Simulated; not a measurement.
# Timings for NaAsH: PBE, full CI and more

NaAsH has 3 atoms, and is taken here as neutral and with spin multiplicity 4, which need not be its ground state. A run at the full CI/6-31G level (44 basis functions) took 1.9 min, on 1 thread of an Arm Neoverse V1. Every run below took under five minutes.

Neighbour distances: As–H 1.54 Å. No bond of normal length joins AsH and Na, which come within 3.87 Å. The geometry need not be a minimum. Single points, run with an electronic-structure code.

| Method | Basis | Energy (hartree) | Correlation energy (hartree) | Wall time | Hardware | Notes |
| --- | --- | --- | --- | --- | --- | --- |
| PBE | cc-pVTZ (91 functions) | −2398.28785 | – | 4.0 s | 1 thread, Arm Neoverse V2 | unrestricted |
| r²SCAN | cc-pVTZ (91 functions) | −2398.70323 | – | 9.0 s | 1 thread, Arm Neoverse V2 | unrestricted |
| HF | cc-pVTZ (91 functions) | −2396.66284 | – | 1.2 s | 1 thread, Arm Neoverse V2 | unrestricted |
| B3LYP | cc-pVTZ (91 functions) | −2398.80224 | – | 4.8 s | 1 thread, Arm Neoverse V2 | unrestricted |
| PBE0 | cc-pVTZ (91 functions) | −2398.37062 | – | 3.9 s | 1 thread, Arm Neoverse V2 | unrestricted |
| ωB97M-V | cc-pVTZ (91 functions) | −2398.59631 | – | 17 s | 1 thread, Arm Neoverse V2 | unrestricted |
| B2PLYP | cc-pVTZ (91 functions) | −2398.21139 | – | 5.5 s | 1 thread, Arm Neoverse V2 | 19 frozen orbitals; unrestricted |
| MP2 | def2-SVPD (64 functions) | −2396.35763 | −0.08044 | 0.72 s | 1 thread, Arm Neoverse V2 | 19 frozen orbitals; unrestricted |
| RPA@PBE | cc-pVTZ (91 functions) | −2396.86569 | −0.22599 | 4.5 s | 1 thread, Arm Neoverse V2 | 19 frozen orbitals; unrestricted |
| FIC-NEVPT4(SD)(3,8) | 6-31G (44 functions) | −2396.29590 | – | 4.7 s | 1 thread, Arm Neoverse V1 | frozen core; restricted open-shell; no search from other starts |
| CCSD(T) | cc-pVTZ (91 functions) | −2396.78576 | −0.12292 | 4.8 s | 1 thread, Arm Neoverse V2 | 19 frozen orbitals; unrestricted |
| CCSDT | def2-SVP (52 functions) | −2396.37567 | −0.10514 | 3.9 s | 1 thread, Arm Neoverse V2 | 19 frozen orbitals; restricted open-shell |
| CCSDT(Q) | cc-pVTZ (91 functions) | −2396.78662 | −0.12378 | 81 s | 1 thread, Arm Neoverse V2 | 19 frozen orbitals; unrestricted |
| full CI | 6-31G (44 functions) | −2396.29744 | – | 1.9 min | 1 thread, Arm Neoverse V1 | 19 frozen orbitals; restricted open-shell |

No ratio to PBE/cc-pVTZ is drawn for the higher levels, because of different hardware or settings or searches for a lower state. CCSDT(Q)/cc-pVTZ lies 0.86 millihartree below CCSD(T)/cc-pVTZ.

The full CI/6-31G run was launched with `dft run in.yaml --threads 1 --pin off --events-out ev --progress --plain --max-ram 2393MiB`.

Times are wall-clock times, each measured once on a host shared with other jobs, which makes it rough. The program was a development build of December 2026, and later builds may differ in speed. Unless noted, its times include a search for a lower state from other starts. The results hold for the settings shown, and need not be converged.
